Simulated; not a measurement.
Timings for C4H4Cu: PBE, B2PLYP and more

C4H4Cu has 9 atoms, and is taken here with a charge of +2 and with spin multiplicity 2. A run at the B2PLYP/def2-mTZVPP level (129 basis functions) needed 23 s, on 4 threads of an Intel Xeon Platinum 8581C (Emerald Rapids).

Neighbour distances: Cu–C 2.11 Å, C–C 1.23 Å, C–H 1.08 Å. Single points, run with an electronic-structure code. Settings: unrestricted; no search from other starts. Each one ran with 4 threads of an Intel Xeon Platinum 8581C (Emerald Rapids).

Method     Basis                        Energy (hartree)  Wall time  Notes
PBE-D4     def2-TZVP (193 functions)    −1794.04609       4.4 s      started from an earlier run
r²SCAN-D4  def2-TZVP (193 functions)    −1794.38314       9.0 s      started from an earlier run
PBE0-D4    def2-TZVP (193 functions)    −1794.03965       9.5 s      started from an earlier run
B2PLYP     def2-mTZVPP (129 functions)  −1794.02049       23 s       9 frozen orbitals; also forces

No ratio to PBE-D4/def2-TZVP is drawn for r²SCAN-D4/def2-TZVP, PBE0-D4/def2-TZVP or B2PLYP/def2-mTZVPP, because of different settings or a start from an earlier run.

The B2PLYP/def2-mTZVPP run was launched with:
    dft run in.yaml --threads 4 --pin off --events-out ev --progress --plain --max-ram 3916MiB

Times are wall-clock times, each measured once on a host shared with other jobs, which makes it rough. The times of the program are those of a development build of December 2026. The results hold for the settings shown, and need not be converged.
